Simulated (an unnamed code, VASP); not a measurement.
The cost of calculations on Pt2GeAs2

The system is a crystal of composition Pt2GeAs2. A relaxation of cell and atoms at the r²SCAN+rVV10 level (5 atoms, 8×8×8 k mesh) took 96 min in VASP, with 1 MPI rank on an Intel Xeon.

Starting cell: 5 atoms, space group I4/mmm, edges of 6.337 Å, angles of 142.8°, 142.8° and 53.6°, 18.47 Å³ per atom. Relaxation of cell and atoms, computed with VASP 6.6.1. Settings: plane waves to 550 eV with PAW (As, Ge_d, Pt); an 8×8×8 k mesh; no spin polarisation. r²SCAN+rVV10 took 96 min with 1 MPI rank on an Intel Xeon. Result: relaxed volume 18.71 Å³/atom, no gap.

The time of r²SCAN+rVV10 includes a first relaxation with PBE, which took 19 min.

Starting cell: 5 atoms, space group I4/mmm, edges of 6.712 Å, angles of 147.2°, 147.2° and 47.1°, 17.72 Å³ per atom. Relaxation of cell and atoms, computed with the unnamed code. Settings: plane waves to 420 eV with PAW; an 8×8×8 k mesh; no spin polarisation; PBEsol. Result: relaxed volume 18.47 Å³/atom, no gap.

Each step of the r²SCAN+rVV10 run was launched with:
    mpirun -np 1 vasp_std > vasp.out

Times are wall-clock times, each measured once on a host shared with other jobs, which makes it rough. The unnamed code was a development build of December 2026. The results hold for the settings shown, and need not be converged.
